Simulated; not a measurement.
# How long does CCSD(T) take for ScSiH3OF2?

ScSiH3OF2 (SMILES [F][Sc]([F])[O][SiH3]) has 8 atoms, and is taken here as neutral and with spin multiplicity 1. A run at the CCSD(T)/def2-TZVPP level (241 basis functions) needed 3.5 min, on 4 threads of an Arm Neoverse V2.

Neighbour distances: Sc–F 1.84 Å, Sc–O 1.88 Å, Si–O 1.63 Å, Si–H 1.49 Å. Single points, computed with an electronic-structure code. Each run used 4 threads of an Arm Neoverse V2.

| Method | Basis | Energy (hartree) | Correlation energy (hartree) | HOMO–LUMO gap (eV) | Dipole (D) | Wall time | Notes |
| --- | --- | --- | --- | --- | --- | --- | --- |
| LDA | def2-TZVPP (241 functions) | −1322.41208 | – | 3.97 | – | 1.1 s |  |
| revPBE-D4 | def2-TZVPP (241 functions) | −1327.08839 | – | 4.14 | – | 2.0 s |  |
| B97M-V | def2-TZVPP (241 functions) | −1326.96711 | – | 4.65 | – | 9.5 s |  |
| r²SCAN-D4 | def2-TZVPP (241 functions) | −1327.15888 | – | 4.76 | 0.83 | 5.0 s | also forces |
| HF | def2-TZVP (193 functions) | −1324.61677 | – | – | – | 0.70 s | density fitting |
| CAM-B3LYP-D4 | def2-TZVPP (241 functions) | −1327.31214 | – | 8.65 | – | 3.8 s |  |
| HSE06-D4 | def2-TZVPP (241 functions) | −1326.72033 | – | 5.64 | – | 3.8 s |  |
| PBE0-D4 | def2-TZVPP (241 functions) | −1326.74722 | – | 6.42 | – | 3.3 s |  |
| PBE-QIDH | def2-TZVPP (241 functions) | −1326.52057 | – | – | – | 6.0 s | 13 frozen orbitals |
| MP2 | def2-QZVPP (424 functions) | −1325.93853 | −1.28082 | – | – | 15 s | 13 frozen orbitals |
| RPA@PBE | def2-TZVPP (241 functions) | −1326.33014 | −1.81879 | – | – | 7.0 s | 13 frozen orbitals |
| CCSD(T) | def2-TZVPP (241 functions) | −1325.84771 | −1.22637 | – | – | 3.5 min | 13 frozen orbitals |

With matching settings and hardware, PBE-QIDH/def2-TZVPP took about 5.2 times as long as LDA/def2-TZVPP, RPA@PBE/def2-TZVPP about 6.1 times and CCSD(T)/def2-TZVPP about 180 times. No ratio to LDA/def2-TZVPP is drawn for r²SCAN-D4/def2-TZVPP or MP2/def2-QZVPP, since the runs differ in settings.

The CCSD(T)/def2-TZVPP run was launched with `dft run in.yaml --threads 4 --pin off --events-out ev --progress --plain --max-ram 10444MiB`.

Times are wall-clock times, each measured once on a shared host, where other jobs can slow it. The times of the program are those of a development build of December 2026. Unless noted, its times include a search for a lower state from other starts. The results hold for the settings shown, and need not be converged.
